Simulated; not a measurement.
Si2H4O2Cl2: results and run times by method

Si2H4O2Cl2 (SMILES O[Si](Cl)(Cl)O[SiH3]) has 10 atoms, and is taken here as neutral and with spin multiplicity 1. A run at the CCSD(T)/def2-TZVPP level (286 basis functions) finished in 8.5 s, on one NVIDIA H100 GPU and 2 threads of an AMD EPYC 7R13 (Zen 3). Every run below took under ten seconds.

Neighbour distances: Si–Cl 2.04 Å, Si–O 1.60 to 1.65 Å, Si–H 1.48 Å, O–H 0.96 Å. Single points, computed with an electronic-structure code. Each run used one NVIDIA H100 GPU and 2 threads of an AMD EPYC 7R13 (Zen 3).

Method     Basis                       Energy (hartree)  Correlation energy (hartree)  HOMO–LUMO gap (eV)  Dipole (D)  Wall time  Notes
PBE-D4     def2-TZVPP (286 functions)  −1651.78084       –                             6.65                0.47        6.5 s      also forces
r²SCAN-D4  def2-TZVPP (286 functions)  −1652.43692       –                             7.50                0.49        5.5 s      also forces
B3LYP-D4   def2-TZVPP (286 functions)  −1652.70430       –                             8.49                0.41        8.5 s      also forces
PBE0-D4    def2-TZVPP (286 functions)  −1651.91591       –                             9.01                –           4.9 s
ωB97X-V    def2-TZVPP (286 functions)  −1652.33874       –                             13.47               –           8.1 s
B2PLYP     def2-TZVPP (286 functions)  −1652.02486       –                             –                   –           5.5 s      22 frozen orbitals
MP2        def2-QZVPP (514 functions)  −1650.54981       −1.18104                      –                   –           9.5 s      22 frozen orbitals
CCSD(T)    def2-TZVPP (286 functions)  −1650.49740       −1.18086                      –                   –           8.5 s      22 frozen orbitals

No ratio to PBE-D4/def2-TZVPP is drawn for the higher levels, because of different settings or a GPU on a shared host. A busy host probably lengthened these runs.

The CCSD(T)/def2-TZVPP run was launched with:
    dft run in.yaml --threads 2 --pin off --events-out ev --progress --plain --max-ram 32768MiB --backend cuda --devices 0, --max-vram 18GiB

Times are wall-clock times, each measured once on a shared host, where other jobs can slow it. Other jobs may have used the GPU too. The times of the program are those of a development build of December 2026. Unless noted, its times include a search for a lower state from other starts. The results hold for the settings shown, and need not be converged.
